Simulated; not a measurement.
# How long does RPA@PBE take for Ge12N?

Ge12N has 13 atoms, and is taken here as neutral and with spin multiplicity 2. A run at the RPA@PBE/def2-SVP level (398 basis functions) finished in 25 s, on one NVIDIA H100 GPU and 2 threads of an AMD EPYC 7R13 (Zen 3), building on an earlier run. Every run below took under five minutes.

Neighbour distances: Ge–Ge 2.50 to 2.85 Å, Ge–N 1.96 to 2.03 Å. Single points, computed with an electronic-structure code. Settings: unrestricted; no search from other starts.

| Method | Basis | Energy (hartree) | Correlation energy (hartree) | Wall time | Hardware | Notes |
| --- | --- | --- | --- | --- | --- | --- |
| PBE-D4 | def2-SVP (398 functions) | −24972.21692 | – | 13 s | 1 × NVIDIA H100 + 2 threads, AMD EPYC 7R13 (Zen 3) | started from an earlier run |
| r²SCAN-D4 | def2-TZVP (607 functions) | −24979.00635 | – | 16 s | 1 × NVIDIA H100 + 2 threads, AMD EPYC 7R13 (Zen 3) | density fitting; started from an earlier run |
| HF | STO-3G (221 functions) | −24674.79774 | – | 2.3 min | 2 threads, AMD EPYC 7R13 (Zen 3) |  |
| PBE0-D4 | def2-SVP (398 functions) | −24972.78213 | – | 20 s | 1 × NVIDIA H100 + 2 threads, AMD EPYC 7R13 (Zen 3) | started from an earlier run |
| MP2 | def2-SVP (398 functions) | −24958.65626 | −2.94804 | 27 s | 1 × NVIDIA H100 + 2 threads, AMD EPYC 7R13 (Zen 3) | 109 frozen orbitals; started from an earlier run |
| RPA@PBE | def2-SVP (398 functions) | −24959.46161 | −3.99502 | 25 s | 1 × NVIDIA H100 + 2 threads, AMD EPYC 7R13 (Zen 3) | 109 frozen orbitals; started from an earlier run |

No ratio to PBE-D4/def2-SVP is drawn for the higher levels, because of different settings or a start from an earlier run. ⟨S²⟩ of the unrestricted determinant reaches 0.98, against 0.75 for a pure spin state.

The RPA@PBE/def2-SVP run was launched with `dft run in.yaml --threads 2 --pin off --events-out ev --progress --plain --max-ram 32768MiB --backend cuda --devices 0, --max-vram 18GiB`.

Times are wall-clock times, each measured once on a host shared with other jobs, which makes it rough. Other jobs may have used the GPU too. The program was a development build of December 2026, and later builds may differ in speed. The results hold for the settings shown, and need not be converged.
